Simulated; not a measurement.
# Timings for La4O6: PBE, RPA@PBE and more

La4O6 has 10 atoms, and is taken here as neutral and with spin multiplicity 1. A run at the RPA@PBE/def2-TZVP level (346 basis functions) needed 35 s, on 4 threads of an Arm Neoverse V1, building on an earlier run. Every run below took under a minute.

Neighbour distances: La–La 3.34 to 4.70 Å, La–O 2.17 to 2.54 Å. Single points, computed with an electronic-structure code. Settings: def2-TZVP (346 functions); no search from other starts; core potential; started from an earlier run. Hardware for each run: 4 threads of an Arm Neoverse V1.

| Method | Energy (hartree) | Correlation energy (hartree) | HOMO–LUMO gap (eV) | Wall time | Notes |
| --- | --- | --- | --- | --- | --- |
| PBE-D4 | −578.16856 | – | 2.69 | 12 s |  |
| r²SCAN-D4 | −578.38535 | – | 3.29 | 26 s |  |
| PBE0-D4 | −578.02752 | – | 4.47 | 19 s |  |
| PBE-QIDH | −577.67541 | – | – | 40 s | 6 frozen orbitals |
| MP2 | −576.93912 | −2.41902 | – | 20 s | 6 frozen orbitals |
| RPA@PBE | −577.81303 | −3.48040 | – | 35 s | 6 frozen orbitals |

No ratio to PBE-D4 is drawn for the higher levels, because of a start from an earlier run.

The RPA@PBE run was launched with `dft run in.yaml --threads 4 --pin off --events-out ev --progress --plain --max-ram 6963MiB`.

Times are wall-clock times, each measured once on a host shared with other jobs, which makes it rough. The times of the program are those of a development build of December 2026. The results hold for the settings shown, and need not be converged.
